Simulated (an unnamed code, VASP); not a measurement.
# How long does r²SCAN take for Au6Ga3As3?

The system is an interface cell of composition Au6Ga3As3. A relaxation of the atoms and part of the cell at the r²SCAN level (12 atoms, 9×9×2 k mesh) finished in 28 min in the unnamed code, on 8 threads of an Intel Xeon at 2.5 GHz (Skylake/Cascade Lake).

Cell: 12 atoms, edges of 4.001, 4.001 and 15.305 Å, angles of 90°. Single point with forces and stress, run with VASP 6.6.1. Settings: plane waves to 400 eV with PAW (As, Au, Ga_d); a 9×9×2 k mesh; no spin polarisation; PBEsol. Result: no gap, largest force 0.032 eV/Å.

Another structure of this composition, at the start: 12 atoms, edges of 4.007, 4.007 and 15.735 Å, angles of 90°. Relaxation of the atoms and part of the cell, run with the unnamed code. Further output: populations and fields on a grid. Settings: plane waves to 500 eV with PAW; a 9×9×2 k mesh; no spin polarisation. r²SCAN took 28 min on 8 threads of an Intel Xeon at 2.5 GHz (Skylake/Cascade Lake). Result: no gap.

The r²SCAN run was launched with `dft run input.yaml --threads 8 --pin off --max-ram 20480MiB --backend cpu --events-out ev --progress --plain --runs-dir out`.

Each time is the wall time of a single run on a shared host, where other jobs can slow it. The unnamed code was a development build of December 2026, and later builds may differ in speed. The results hold for the settings shown, and need not be converged.
